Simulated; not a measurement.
# The cost of calculations on C2H7FGeOS

C2H7FGeOS (SMILES C[O][GeH]([F])[S]C) has 13 atoms, and is taken here as neutral and with spin multiplicity 1. A run at the CCSD(T)/def2-TZVPP level (312 basis functions) finished in 16 s, on one NVIDIA H100 GPU and 2 threads of an AMD EPYC 7R13 (Zen 3).

Neighbour distances include: Ge–S 2.20 Å, Ge–F 1.74 Å, Ge–O 1.75 Å, C–S 1.82 Å. Single points, computed with an electronic-structure code. Each run used one NVIDIA H100 GPU and 2 threads of an AMD EPYC 7R13 (Zen 3).

| Method | Basis | Energy (hartree) | Correlation energy (hartree) | HOMO–LUMO gap (eV) | Dipole (D) | Wall time | Notes |
| --- | --- | --- | --- | --- | --- | --- | --- |
| PBE-D4 | def2-TZVPP (312 functions) | −2730.12290 | – | 4.90 | 1.27 | 2.7 s | also forces |
| r²SCAN-D4 | def2-TZVPP (312 functions) | −2730.72850 | – | 5.45 | 1.32 | 3.7 s | also forces |
| PBE0-D4 | def2-TZVPP (312 functions) | −2730.22114 | – | 7.09 | – | 2.5 s |  |
| ωB97M-V | def2-TZVPP (312 functions) | −2730.65545 | – | 11.17 | 1.34 | 3.9 s | also forces |
| ωB97X-V | def2-TZVPP (312 functions) | −2730.55784 | – | 11.57 | – | 5.5 s |  |
| B2PLYP | def2-TZVPP (312 functions) | −2730.21653 | – | – | – | 6.0 s | 18 frozen orbitals |
| MP2 | def2-QZVPP (597 functions) | −2728.89063 | −1.61067 | – | – | 8.5 s | 18 frozen orbitals |
| CCSD(T) | def2-TZVPP (312 functions) | −2728.56947 | −1.35518 | – | – | 16 s | 18 frozen orbitals |

No ratio to PBE-D4/def2-TZVPP is drawn for the higher levels, because of different settings or a GPU on a shared host.

The CCSD(T)/def2-TZVPP run was launched with `dft run in.yaml --threads 2 --pin off --events-out ev --progress --plain --max-ram 32768MiB --backend cuda --devices 0, --max-vram 18GiB`.

Each time is the wall time of a single run on a host shared with other jobs, which makes it rough. Other jobs may have used the GPU too. The times of the program are those of a development build of December 2026. Unless noted, its times include a search for a lower state from other starts. The results hold for the settings shown, and need not be converged.
